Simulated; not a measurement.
The cost of calculations on CH6GaNO

CH6GaNO (SMILES [CH3][Ga]([NH2])[OH]) has 10 atoms, and is taken here as neutral and with spin multiplicity 1. A run at the CCSD(T)/def2-TZVPP level (225 basis functions) needed 61 s, on 4 threads of an Intel Xeon Platinum 8581C (Emerald Rapids).

Neighbour distances include: Ga–O 1.80 Å, Ga–N 1.81 Å, Ga–C 1.96 Å, O–H 0.96 Å. Single points, run with an electronic-structure code. Each one ran with 4 threads of an Intel Xeon Platinum 8581C (Emerald Rapids).

Method     Basis                       Energy (hartree)  Correlation energy (hartree)  HOMO–LUMO gap (eV)  Dipole (D)  Wall time  Notes
LDA        def2-TZVPP (225 functions)  −2092.27344       –                             5.03                –           0.80 s
BLYP-D4    def2-TZVPP (225 functions)  −2096.71126       –                             4.86                –           1.1 s
B97M-V     def2-TZVPP (225 functions)  −2096.28010       –                             5.44                –           4.1 s
r²SCAN-D4  def2-TZVPP (225 functions)  −2096.58387       –                             5.79                1.77        2.3 s      also forces
BHLYP-D4   def2-TZVPP (225 functions)  −2096.56946       –                             9.25                –           1.9 s
HSE06-D4   def2-TZVPP (225 functions)  −2096.23141       –                             6.49                –           2.0 s
PBE0-D4    def2-TZVPP (225 functions)  −2096.24114       –                             7.27                –           1.8 s
PBE-QIDH   def2-TZVPP (225 functions)  −2095.88118       –                             –                   –           3.2 s      12 frozen orbitals
MP2        def2-QZVPP (440 functions)  −2095.27472       −1.16673                      –                   –           14 s       12 frozen orbitals
RPA@PBE    def2-TZVPP (225 functions)  −2095.36302       −1.36541                      –                   –           3.5 s      12 frozen orbitals
CCSD(T)    def2-TZVPP (225 functions)  −2094.98072       −0.92199                      –                   –           61 s       12 frozen orbitals

At the same numerical settings on the same kind of machine, PBE-QIDH/def2-TZVPP took about 2.8 times as long as BLYP-D4/def2-TZVPP, RPA@PBE/def2-TZVPP about 3.1 times and CCSD(T)/def2-TZVPP about 53 times. No ratio to BLYP-D4/def2-TZVPP is drawn for r²SCAN-D4/def2-TZVPP or MP2/def2-QZVPP, since the runs differ in settings.

The CCSD(T)/def2-TZVPP run was launched with:
    dft run in.yaml --threads 4 --pin off --events-out ev --progress --plain --max-ram 10444MiB

Each time is the wall time of a single run on a shared host, where other jobs can slow it. The times of the program are those of a development build of December 2026. Unless noted, its times include a search for a lower state from other starts. Results belong to these settings; their convergence is not shown here.
